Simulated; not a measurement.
# What PBE and MP2 cost for Ru5

Ru5 has 5 atoms, and is taken here with a charge of −1 and with spin multiplicity 4, which need not be its ground state. A run at the MP2/def2-TZVPD level (200 basis functions) needed 28 s, on 4 threads of an Arm Neoverse V2, building on an earlier run.

Neighbour distances: Ru–Ru 2.30 to 3.29 Å. Single points, computed with an electronic-structure code. Settings: unrestricted; no search from other starts. Each one ran with 4 threads of an Arm Neoverse V2.

| Method | Basis | Energy (hartree) | Correlation energy (hartree) | Wall time | Notes |
| --- | --- | --- | --- | --- | --- |
| PBE-D4 | def2-TZVPD (200 functions) | −474.77678 | – | 28 s | core potential; started from an earlier run |
| revPBE-D4 | def2-TZVPD (200 functions) | −474.94802 | – | 27 s | core potential; started from an earlier run |
| r²SCAN-D4 | def2-TZVPD (200 functions) | −474.76792 | – | 59 s | core potential; started from an earlier run |
| HF | STO-3G (135 functions) | −21988.53647 | – | 1.7 min |  |
| PBE0-D4 | def2-TZVPD (200 functions) | −474.41274 | – | 35 s | core potential; started from an earlier run |
| PBE-QIDH | def2-TZVPD (200 functions) | −473.78407 | – | 2.1 min | no frozen orbitals; core potential; started from an earlier run |
| MP2 | def2-TZVPD (200 functions) | −472.67827 | −2.31875 | 28 s | no frozen orbitals; core potential; started from an earlier run |

No ratio to PBE-D4/def2-TZVPD is drawn for the higher levels, because of a start from an earlier run. The highest filled level lies above zero in at least one run, where the extra charge is then held only by the finite basis. ⟨S²⟩ of the unrestricted determinant reaches 12.39, against 3.75 for a pure spin state.

The MP2/def2-TZVPD run was launched with `dft run in.yaml --threads 4 --pin off --events-out ev --progress --plain --max-ram 4787MiB`.

Times are wall-clock times, each measured once on a host shared with other jobs, which makes it rough. The program was a development build of December 2026, and later builds may differ in speed. The results hold for the settings shown, and need not be converged.
